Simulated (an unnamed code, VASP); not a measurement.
# The cost of calculations on NaLi2

The system is a crystal of composition NaLi2. A relaxation of cell and atoms at the r²SCAN level (6 atoms, 8×8×8 k mesh) took 50 s in the unnamed code, on 1 thread of an Arm Neoverse V1.

Starting cell: 6 atoms, space group Fd-3m, edges of 6.041 Å, angles of 60°, 25.98 Å³ per atom. Relaxation of cell and atoms, computed with the unnamed code. Settings: plane waves to 500 eV with PAW; an 8×8×8 k mesh; no spin polarisation. r²SCAN took 50 s on 1 thread of an Arm Neoverse V1. Result: relaxed volume 27.08 Å³/atom, no gap.

Starting cell: 6 atoms, space group P1, edges of 5.984, 6.003 and 6.186 Å, angles of 58.7°, 60.5° and 61.7°, 26.34 Å³ per atom. Relaxation of cell and atoms, computed with VASP 6.6.1. Settings: plane waves to 750 eV with PAW (Li_sv, Na_pv); a 6×6×6 k mesh; no spin polarisation; PBE. Result: relaxed volume 26.21 Å³/atom, no gap.

The r²SCAN run was launched with `dft run input.yaml --threads 1 --pin off --max-ram 2560MiB --backend cpu --events-out ev --progress --plain --runs-dir out`.

Times are wall-clock times, each measured once on a host shared with other jobs, which makes it rough. The times of the unnamed code are those of a development build of December 2026. Results belong to these settings; their convergence is not shown here.
